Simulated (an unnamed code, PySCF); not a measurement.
# Timings for C3H6Cl2: CCSD(T) and more

C3H6Cl2 (SMILES CCC(Cl)Cl) has 11 atoms, and is taken here as neutral and with spin multiplicity 1. A run at the CCSD(T)/def2-TZVPP level (261 basis functions) finished in 2.6 min in the unnamed code, on 4 threads of an Arm Neoverse V1.

Neighbour distances: C–Cl 1.78 Å, C–C 1.51 to 1.52 Å, C–H 1.09 Å. Single points, run with the unnamed code. Hardware for each run: 4 threads of an Arm Neoverse V1.

| Method | Basis | Energy (hartree) | Correlation energy (hartree) | HOMO–LUMO gap (eV) | Dipole (D) | Wall time | Notes |
| --- | --- | --- | --- | --- | --- | --- | --- |
| LDA | def2-TZVPP (261 functions) | −1034.31996 | – | 6.14 | – | 1.4 s |  |
| BLYP-D4 | def2-TZVPP (261 functions) | −1038.35052 | – | 6.17 | – | 2.1 s |  |
| B97M-V | def2-TZVPP (261 functions) | −1038.17259 | – | 6.95 | – | 10 s |  |
| r²SCAN-D4 | def2-TZVPP (261 functions) | −1038.27522 | – | 6.75 | 2.11 | 5.0 s | also forces |
| HSE06-D4 | def2-TZVPP (261 functions) | −1037.94533 | – | 7.96 | – | 3.6 s |  |
| PBE0-D4 | def2-TZVPP (261 functions) | −1037.96874 | – | 8.75 | – | 3.3 s |  |
| r²SCANh-D4 | def2-TZVPP (261 functions) | −1038.26857 | – | 7.69 | – | 5.5 s |  |
| B2PLYP | def2-TZVPP (261 functions) | −1038.03326 | – | – | – | 6.0 s | 13 frozen orbitals |
| MP2 | def2-QZVPP (491 functions) | −1037.17455 | −0.97916 | – | – | 24 s | 13 frozen orbitals |
| RPA@PBE | def2-TZVPP (261 functions) | −1037.61128 | −1.50026 | – | – | 5.5 s | 13 frozen orbitals |
| CCSD(T) | def2-TZVPP (261 functions) | −1037.17040 | −1.00590 | – | – | 2.6 min | 13 frozen orbitals |

At the same numerical settings on the same kind of machine, B2PLYP/def2-TZVPP took about 4.5 times as long as LDA/def2-TZVPP, RPA@PBE/def2-TZVPP about 4.1 times and CCSD(T)/def2-TZVPP about 120 times. No ratio to LDA/def2-TZVPP is drawn for r²SCAN-D4/def2-TZVPP or MP2/def2-QZVPP, since the runs differ in settings.

Another geometry was used too. Neighbour distances: C–Cl 1.79 Å, C–C 1.52 Å, C–H 1.10 Å. NMR calculations, computed with PySCF 2.14.0 (with in-house routines). Settings: density fitting. Each run used 1 thread of an Intel Xeon Platinum 8488C (Sapphire Rapids).

| Method | Basis | Mean C shielding (ppm) | Mean H shielding (ppm) | HOMO–LUMO gap (eV) | Notes |
| --- | --- | --- | --- | --- | --- |
| PBE | pcSseg-2 (278 functions) | 131.0 | 28.75 | 6.14 |  |
| PBE0 | pcSseg-1 (129 functions) | 139.9 | 29.04 | 8.79 | also field gradients |

The CCSD(T)/def2-TZVPP run was launched with `dft run in.yaml --threads 4 --pin off --events-out ev --progress --plain --max-ram 10444MiB`.

Each time is the wall time of a single run on a shared host, where other jobs can slow it. The unnamed code was a development build of December 2026, and later builds may differ in speed. Unless noted, its times include a search for a lower state from other starts. Results belong to these settings; their convergence is not shown here.
